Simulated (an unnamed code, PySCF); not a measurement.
# InH2OCl3 at 12 levels of theory: results, times and hardware

InH2OCl3 (SMILES [OH2+][In-]([Cl])([Cl])[Cl]) has 7 atoms, and is taken here as neutral and with spin multiplicity 1. A run at the CCSD(T)/def2-TZVPP level (235 basis functions) finished in 3.7 min in the unnamed code, on 4 threads of an Arm Neoverse V2.

Neighbour distances: In–Cl 2.30 to 2.32 Å, In–O 2.30 Å, O–H 0.97 Å. Single points, run with the unnamed code. Settings: core potential. Each one ran with 4 threads of an Arm Neoverse V2.

| Method | Basis | Energy (hartree) | Correlation energy (hartree) | HOMO–LUMO gap (eV) | Dipole (D) | Wall time | Notes |
| --- | --- | --- | --- | --- | --- | --- | --- |
| LDA | def2-TZVPP (235 functions) | −1642.09901 | – | 4.40 | – | 1.4 s |  |
| BLYP-D4 | def2-TZVPP (235 functions) | −1647.36645 | – | 4.45 | – | 2.6 s |  |
| B97M-V | def2-TZVPP (235 functions) | −1647.05014 | – | 5.26 | – | 10 s |  |
| r²SCAN-D4 | def2-TZVPP (235 functions) | −1647.37456 | – | 5.19 | 4.21 | 6.0 s | also forces |
| HSE06-D4 | def2-TZVPP (235 functions) | −1646.87052 | – | 6.14 | – | 5.0 s |  |
| PBE0-D4 | def2-TZVPP (235 functions) | −1646.89848 | – | 6.92 | – | 4.5 s |  |
| r²SCANh-D4 | def2-TZVPP (235 functions) | −1647.35257 | – | 6.03 | – | 8.0 s |  |
| PBE-QIDH | def2-TZVPP (235 functions) | −1646.43468 | – | – | – | 7.5 s | 20 frozen orbitals |
| MP2 | def2-QZVPP (409 functions) | −1645.42013 | −1.36572 | – | – | 19 s | 20 frozen orbitals |
| RPA@PBE | def2-TZVPP (235 functions) | −1645.63386 | −1.69409 | – | – | 7.0 s | 20 frozen orbitals |
| CCSD(T) | def2-TZVPP (235 functions) | −1645.19107 | −1.17991 | – | – | 3.7 min | 20 frozen orbitals |

On like hardware and at like settings, PBE-QIDH/def2-TZVPP took about 5.2 times as long as LDA/def2-TZVPP, RPA@PBE/def2-TZVPP about 4.8 times and CCSD(T)/def2-TZVPP about 150 times. No ratio to LDA/def2-TZVPP is drawn for r²SCAN-D4/def2-TZVPP or MP2/def2-QZVPP, since the runs differ in settings.

Neighbour distances: In–Cl 2.30 to 2.32 Å, In–O 2.30 Å, O–H 0.97 Å. Single points, run with PySCF 2.14.0. Settings: def2-TZVPP (235 functions); density fitting; core potential. Each run used 2 threads of an AMD EPYC 9R45 (Zen 5).

| Method | Energy (hartree) | Correlation energy (hartree) | HOMO–LUMO gap (eV) | Dipole (D) | Notes |
| --- | --- | --- | --- | --- | --- |
| PBE-D4 | −1646.78585 | – | 4.58 | 4.14 |  |
| r²SCAN-D4 | −1647.37485 | – | 5.19 | 4.24 |  |
| PBE0-D4 | −1646.89853 | – | 6.92 | 4.22 |  |
| PBE-QIDH | −1646.43461 | – | – | – | 20 frozen orbitals |
| MP2 | −1645.10557 | −1.09450 | – | – | 20 frozen orbitals |
| CCSD(T) | −1645.19187 | −1.18080 | – | – | 20 frozen orbitals |

MP2 gives 93 % of the correlation energy of CCSD(T).

The CCSD(T)/def2-TZVPP (unnamed code) run was launched with `dft run in.yaml --threads 4 --pin off --events-out ev --progress --plain --max-ram 10444MiB`.

Times are wall-clock times, each measured once on a host shared with other jobs, which makes it rough. The unnamed code was a development build of December 2026, and later builds may differ in speed. Unless noted, its times include a search for a lower state from other starts. Results belong to these settings; their convergence is not shown here.
